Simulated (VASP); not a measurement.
# How long does HSE06 take for Ba2MgReP6?

The system is a crystal of composition Ba2MgReP6. A run at the HSE06 level (10 atoms, 2×2×2 k mesh) finished in 5.7 min in VASP, with 1 MPI rank on an Intel Xeon Platinum 8488C (Sapphire Rapids). Every run below took under ten minutes.

Cell: 10 atoms, space group Fm-3m, edges of 6.375 Å, angles of 60°, 18.32 Å³ per atom. Single points with forces and stress, run with VASP 6.6.1. Settings: no spin polarisation.
- PBE (plane waves to 600 eV with PAW (Ba_sv, Mg, P, Re); 7×7×7 mesh): 5.3 min with 1 MPI rank on an Intel Xeon (Emerald Rapids); no gap, pressure 29.1 GPa, largest force 2.774 eV/Å
- HSE06 (plane waves to 520 eV with PAW (Ba_sv, Mg, P, Re); 2×2×2 mesh; PRECFOCK = Fast): 5.7 min with 1 MPI rank on an Intel Xeon Platinum 8488C (Sapphire Rapids); no gap, pressure 25.2 GPa, largest force 2.143 eV/Å

No ratio is drawn from the two times, since the runs differ in hardware and settings. The forces show that the atoms are well away from equilibrium. The time of HSE06 includes a first step with PBE, which took 26 s.

Each step of the HSE06 run was launched with `mpirun -np 1 vasp_std > vasp.out`.

Times are wall-clock times, each measured once on a shared host, where other jobs can slow it. The 2×2×2 mesh is coarse, and a denser one would cost more. Results belong to these settings; their convergence is not shown here.
